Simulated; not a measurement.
# BSiH6OF at 2 levels of theory: results, times and hardware

BSiH6OF has 10 atoms, and is taken here as neutral and with spin multiplicity 1. A geometry optimisation at the PBE0/6-31G* level (76 basis functions) needed 27 s, on 1 thread of an Intel Xeon Platinum 8488C (Sapphire Rapids).

Neighbour distances at the start include: B–F 1.33 Å, B–O 1.38 Å, Si–H 1.47 to 1.49 Å, O–H 0.96 Å. No bond of normal length joins BH2OF and SiH4, which come within 2.12 Å. Geometry optimisation, run with an electronic-structure code. Settings: 6-31G* (76 functions). PBE0 took 27 s on 1 thread of an Intel Xeon Platinum 8488C (Sapphire Rapids). Result: energy −492.73014 hartree, dipole 2.30 D.

Neighbour distances at the start include: B–F 1.34 Å, B–O 1.38 Å, Si–H 1.48 to 1.50 Å, O–H 0.97 Å. No bond of normal length joins BH2OF and SiH4, which come within 2.09 Å. Geometry optimisation, run with an electronic-structure code. Settings: def2-SVP (90 functions). PBE-D4 took 66 s on 2 threads of an Arm Neoverse V1. Result: energy −492.47585 hartree, dipole 2.64 D.

The PBE0/6-31G* run was launched with `dft run input.yaml --threads 1 --pin off --max-ram 2048MiB --backend cpu --events-out ev --progress --plain --runs-dir out`.

Times are wall-clock times, each measured once on a host shared with other jobs, which makes it rough. The program was a development build of December 2026, and later builds may differ in speed. Unless noted, its times include a search for a lower state from other starts. Results belong to these settings; their convergence is not shown here.
